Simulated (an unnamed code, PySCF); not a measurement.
Timings for CH3O2: PBE, CCSD(T) and more

CH3O2 (SMILES O=C[OH2+]) has 6 atoms, and is taken here with a charge of +1 and with spin multiplicity 1. A run at the CCSD(T)/def2-QZVPP level (258 basis functions) finished in 70 s in the unnamed code, on 4 threads of an Arm Neoverse V1.

Neighbour distances: C–O 1.14 to 1.62 Å, O–H 0.97 Å, C–H 1.09 Å. Single points, run with the unnamed code. Hardware for each run: 4 threads of an Arm Neoverse V1.

Method     Basis                       Energy (hartree)  Correlation energy (hartree)  Wall time  Notes
LDA        def2-TZVPP                  −188.66706        –                             0.34 s
PBE-D4     def2-TZVPP                  −189.90733        –                             1.1 s
r²SCAN-D4  def2-TZVPP                  −190.01230        –                             1.1 s
B3LYP-D4   def2-TZVPP                  −190.11255        –                             0.60 s
PBE0-D4    def2-SVP (57 functions)     −189.67521        –                             0.27 s
ωB97M-V    def2-TZVPP                  −190.04682        –                             1.9 s
B2PLYP     def2-TZVPP                  −189.98019        –                             1.0 s      3 frozen orbitals
CCSD(T)    def2-TZVPP                  −189.77075        −0.66047                      5.2 s      3 frozen orbitals
CCSD(T)    def2-QZVPP (258 functions)  −189.82300        −0.70413                      70 s       3 frozen orbitals

At the same numerical settings on the same kind of machine, ωB97M-V/def2-TZVPP took about 1.8 times as long as PBE-D4/def2-TZVPP, B2PLYP/def2-TZVPP about as long and CCSD(T)/def2-TZVPP about 4.9 times. No ratio to PBE-D4/def2-TZVPP is drawn for B3LYP-D4/def2-TZVPP, PBE0-D4/def2-SVP or CCSD(T)/def2-QZVPP, because of different settings or a very short run.

Another geometry was used too. Neighbour distances: C–O 1.15 to 1.58 Å, O–H 0.98 Å, C–H 1.10 Å. Single points, computed with PySCF 2.14.0 (with in-house routines). Settings: def2-TZVP (111 functions); density fitting. Hardware for each run: 1 thread of an Arm Neoverse V2.

Method       Energy (hartree)  HOMO–LUMO gap (eV)
OPBE         −190.01878        6.39
HF           −189.10627        17.91
PBE0-D3(BJ)  −189.89852        9.18

No ratio to OPBE is drawn for PBE0-D3(BJ), because of a very short run.

The CCSD(T)/def2-QZVPP run was launched with:
    dft run input.yaml --threads 4 --pin off --max-ram 10240MiB --backend cpu --events-out ev --progress --plain --runs-dir out

Each time is the wall time of a single run on a host shared with other jobs, which makes it rough. The times of the unnamed code are those of a development build of December 2026. Unless noted, its times include a search for a lower state from other starts. Results belong to these settings; their convergence is not shown here.
